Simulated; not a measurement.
# How long does r²SCAN take for Co12BSi22?

The system is a supercell of composition Co12BSi22. A run at the r²SCAN level (35 atoms, 3×3×2 k mesh) took 26 s, on 8 threads of an Intel Xeon 6975P-C (Granite Rapids).

Cell: 35 atoms, edges of 7.581, 7.581 and 11.371 Å, angles of 60°, 13.20 Å³ per atom. Single points with forces, computed with an electronic-structure code. Settings: a 3×3×2 k mesh; no spin polarisation. Hardware for each run: 8 threads of an Intel Xeon 6975P-C (Granite Rapids).
- LDA (plane waves to 420 eV with PAW (an earlier set)): 8.4 s; no gap, largest force 0.294 eV/Å
- PBEsol (plane waves to 420 eV with PAW (an earlier set)): 8.5 s; no gap, largest force 0.118 eV/Å
- r²SCAN (plane waves to 500 eV with PAW (an earlier set)): 26 s; no gap, largest force 0.168 eV/Å

No ratio to LDA is drawn for r²SCAN, since the runs differ in settings.

The r²SCAN run was launched with `dft run input.yaml --threads 8 --pin off --max-ram 19783MiB --backend cpu --events-out ev --progress --plain --runs-dir out`.

Times are wall-clock times, each measured once on a host shared with other jobs, which makes it rough. The program was a development build of December 2026, and later builds may differ in speed. The results hold for the settings shown, and need not be converged.
